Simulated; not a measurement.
# How long does HSE06 take for Hf32NO62?

The system is a supercell of composition Hf32NO62 with a charge of +1 per cell. A run at the HSE06 level (95 atoms, 1×1×1 shifted k mesh) took 51 s, on one NVIDIA GB200 GPU and 8 threads of an Arm Neoverse V2.

Cell: 95 atoms, edges of 10.192, 10.353 and 10.541 Å, angles of 90°, 99.6° and 90°, 11.54 Å³ per atom. Single points with forces, populations and analysis of states, computed with an electronic-structure code. Settings: a 1×1×1 shifted k mesh; no spin polarisation; symmetry off. Hardware for each run: one NVIDIA GB200 GPU and 8 threads of an Arm Neoverse V2.

| Method | Basis | Gap (eV) | Largest force (eV/Å) | Wall time |
| --- | --- | --- | --- | --- |
| r²SCAN | PAW, 500 eV | 3.08 | 0.149 | 5.5 s |
| HSE06 | PAW, 420 eV | 3.92 | 0.216 | 51 s |

No cost ratio is given, since the runs differ in settings.

The HSE06 run was launched with `dft run in.yaml --threads 8 --pin off --max-ram 118750MiB --runs-dir r --events-out ev --progress --plain --backend cuda --devices 0, --max-vram 170GiB`.

Each time is the wall time of a single run on a shared host, where other jobs can slow it. Other jobs may have used the GPU too. The program was a development build of December 2026, and later builds may differ in speed. Gaps lie between the cell's highest filled and lowest empty level on the k mesh. The results hold for the settings shown, and need not be converged.
